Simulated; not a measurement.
# B64N63S at 3 levels of theory: results, times and hardware

The system is a supercell of composition B64N63S with a charge of +1 per cell. A run at the HSE06 level (128 atoms, 1×1×1 shifted k mesh) needed 16 s, on one NVIDIA H100 GPU and 4 threads of an AMD EPYC 7R13 (Zen 3), building on an earlier run. Every run below took under a minute.

Cell: 128 atoms, edges of 9.953, 9.953 and 12.991 Å, angles of 90°, 90° and 120°, 8.71 Å³ per atom. Single points with forces, computed with an electronic-structure code. Settings: no spin polarisation. Hardware for each run: one NVIDIA H100 GPU and 4 threads of an AMD EPYC 7R13 (Zen 3).

| Method | Basis | k mesh | Gap (eV) | Largest force (eV/Å) | Wall time | Notes |
| --- | --- | --- | --- | --- | --- | --- |
| PBE | PAW (an earlier set), 420 eV | 2×2×2 shifted | 2.96 | 0.089 | 8.4 s | started from an earlier run; also populations and analysis of states |
| r²SCAN | PAW (an earlier set), 500 eV | 1×1×1 shifted | 3.55 | 0.193 | 2.7 s |  |
| HSE06 | PAW (an earlier set), 420 eV | 1×1×1 shifted | 4.30 | 0.264 | 16 s | started from an earlier run; also populations and analysis of states |

No ratio to PBE is drawn for r²SCAN or HSE06, since the runs differ in settings.

Times are wall-clock times, each measured once on a host shared with other jobs, which makes it rough. Other jobs may have used the GPU too. The times of the program are those of a development build of December 2026. Gaps lie between the cell's highest filled and lowest empty level on the k mesh. The 1×1×1 mesh is coarse, and a denser one would cost more. Results belong to these settings; their convergence is not shown here.
